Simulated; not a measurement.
# Timings for CH4BSi: PBE, CCSD(T) and more

CH4BSi has 7 atoms, and is taken here with a charge of −1 and with spin multiplicity 1. A run at the CCSD(T)/def2-TZVPPD level (190 basis functions) took 30 s, on 2 threads of an Arm Neoverse V2. Every run below took under a minute.

Neighbour distances include: Si–C 2.18 Å, B–Si 1.95 Å, B–C 1.49 Å, Si–H 1.55 Å. Single points, computed with an electronic-structure code. Settings: def2-TZVPPD (190 functions). Each one ran with 2 threads of an Arm Neoverse V2.
- PBE-D4: 1.9 s; energy −354.59341 hartree
- r²SCAN-D4: 3.9 s; energy −354.76350 hartree
- B3LYP-D4: 2.9 s; energy −354.87329 hartree
- PBE0-D4: 2.5 s; energy −354.62863 hartree, HOMO–LUMO gap 4.12 eV
- ωB97M-V: 8.5 s; energy −354.77236 hartree
- CCSD(T) (7 frozen orbitals): 30 s; energy −354.22440 hartree, correlation energy −0.46959 hartree

At the same numerical settings on the same kind of machine, r²SCAN-D4 took about 2.1 times as long as PBE-D4, ωB97M-V about 4.6 times and CCSD(T) about 16 times.

The CCSD(T) run was launched with `dft run in.yaml --threads 2 --pin off --events-out ev --progress --plain --max-ram 4352MiB`.

Each time is the wall time of a single run on a shared host, where other jobs can slow it. The times of the program are those of a development build of December 2026. Unless noted, its times include a search for a lower state from other starts. The results hold for the settings shown, and need not be converged.
